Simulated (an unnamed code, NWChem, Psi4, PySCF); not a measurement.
# SiCl3F at 15 levels of theory: results, times and hardware

SiCl3F (SMILES F[Si](Cl)(Cl)Cl) has 5 atoms, and is taken here as neutral and with spin multiplicity 1. A run at the CCSD(T)/cc-pVDZ level (86 basis functions) finished in 14 s in the unnamed code, on 1 thread of an Arm Neoverse V2.

Neighbour distances: Si–Cl 2.01 Å, Si–F 1.57 Å. Single points, computed with the unnamed code. Each one ran with 1 thread of an Arm Neoverse V2.

| Method | Basis | Energy (hartree) | Correlation energy (hartree) | HOMO–LUMO gap (eV) | Wall time | Notes |
| --- | --- | --- | --- | --- | --- | --- |
| BLYP | cc-pVDZ (86 functions) | −1770.11949 | – | 6.82 | 7.2 s |  |
| PBE | cc-pVDZ (86 functions) | −1769.34368 | – | 6.88 | 6.9 s |  |
| r²SCAN | cc-pVDZ (86 functions) | −1770.00282 | – | 7.67 | 17 s |  |
| HF | cc-pVDZ (86 functions) | −1767.09655 | – | 16.91 | 3.3 s |  |
| B3LYP | cc-pVDZ (86 functions) | −1770.20622 | – | 8.80 | 8.7 s |  |
| HSE06 | cc-pVDZ (86 functions) | −1769.45669 | – | 8.58 | 9.6 s |  |
| ωB97M-V | cc-pVDZ (86 functions) | −1770.06024 | – | 13.73 | 77 s |  |
| B2PLYP | cc-pVDZ (86 functions) | −1769.52181 | – | – | 15 s | 21 frozen orbitals |
| MP2 | cc-pVDZ (86 functions) | −1767.77040 | −0.67386 | – | 3.9 s | 21 frozen orbitals |
| RPA@PBE | cc-pVDZ (86 functions) | −1768.08724 | −1.03214 | – | 11 s | 21 frozen orbitals |
| CCSD(T) | cc-pVDZ (86 functions) | −1767.82031 | −0.72376 | – | 14 s | 21 frozen orbitals |
| CCSDT | STO-3G (41 functions) | −1747.63710 | −0.07849 | – | 0.89 s | 21 frozen orbitals |
| CCSDT(Q) | STO-3G (41 functions) | −1747.63717 | −0.07856 | – | 1.1 s | 21 frozen orbitals |
| CCSDTQ | STO-3G (41 functions) | −1747.63713 | −0.07851 | – | 29 s | 21 frozen orbitals |

At the same numerical settings on the same kind of machine, B2PLYP/cc-pVDZ took about 2.2 times as long as PBE/cc-pVDZ, MP2/cc-pVDZ about 0.57 times and RPA@PBE/cc-pVDZ about 1.6 times. A ratio under one can come from fewer iterations or a quieter host. No ratio to PBE/cc-pVDZ is drawn for some of the others, since the runs differ in settings. MP2/cc-pVDZ gives 93 % of the correlation energy of CCSD(T)/cc-pVDZ.

Another geometry was used too. Neighbour distances: Si–Cl 2.03 Å, Si–F 1.60 Å. NMR calculations, computed with PySCF 2.14.0 (with in-house routines). Settings: pcSseg-2 (208 functions); density fitting. Each one ran with 1 thread of an Arm Neoverse V1.

| Method | HOMO–LUMO gap (eV) |
| --- | --- |
| PBE | 6.66 |
| B3LYP | 8.55 |

Neighbour distances: Si–Cl 2.01 Å, Si–F 1.57 Å. Single points, computed with Psi4 1.11.

| Method | Basis | Energy (hartree) | Correlation energy (hartree) | HOMO–LUMO gap (eV) | Dipole (D) | Hardware | Notes |
| --- | --- | --- | --- | --- | --- | --- | --- |
| B3LYP | 6-31G* (86 functions) | −1770.11956 | – | 8.74 | 0.28 | 1 thread, Intel Xeon 6975P-C (Granite Rapids) |  |
| DSD-PBEP86 | cc-pVDZ (86 functions) | −1768.69155 | – | – | – | 1 thread, Intel Xeon 6975P-C (Granite Rapids) | 21 frozen orbitals; density fitting for correlation |
| CCSD(T) | cc-pVDZ (86 functions) | −1767.82031 | −0.72376 | – | – | 1 thread, Intel Xeon at 2.5 GHz (Skylake/Cascade Lake) | 21 frozen orbitals |

No ratio to B3LYP/6-31G* is drawn for DSD-PBEP86/cc-pVDZ or CCSD(T)/cc-pVDZ, since the runs differ in hardware or settings.

The geometry is the same as just above. Single points, computed with NWChem 7.3.0. Settings: cc-pVDZ (86 functions). Each run used 1 thread of an Intel Xeon 6975P-C (Granite Rapids).

| Method | Energy (hartree) | Correlation energy (hartree) | HOMO–LUMO gap (eV) | Dipole (D) | Notes |
| --- | --- | --- | --- | --- | --- |
| PBE | −1769.34368 | – | 6.88 | 0.42 | also forces |
| HF | −1767.09655 | – | 16.91 | 0.63 | also forces |
| B3LYP | −1770.20622 | – | 8.80 | 0.50 | also forces |
| MP2 | −1767.77040 | −0.67386 | – | – | 21 frozen orbitals; also forces |
| CCSD(T) | −1767.82031 | −0.72376 | – | – | 21 frozen orbitals |

No ratio to PBE is drawn for B3LYP, MP2 or CCSD(T), because of different settings or possibly different loads on the hosts. MP2 gives 93 % of the correlation energy of CCSD(T).

The CCSD(T)/cc-pVDZ (unnamed code) run was launched with `dft run molecule.yaml --threads 1 --pin off --max-ram 3480MiB --events-out events.jsonl --progress --plain --runs-dir runs`.

Times are wall-clock times, each measured once on a host shared with other jobs, which makes it rough. The times of the unnamed code are those of a development build of December 2026. Unless noted, its times include a search for a lower state from other starts. Results belong to these settings; their convergence is not shown here.
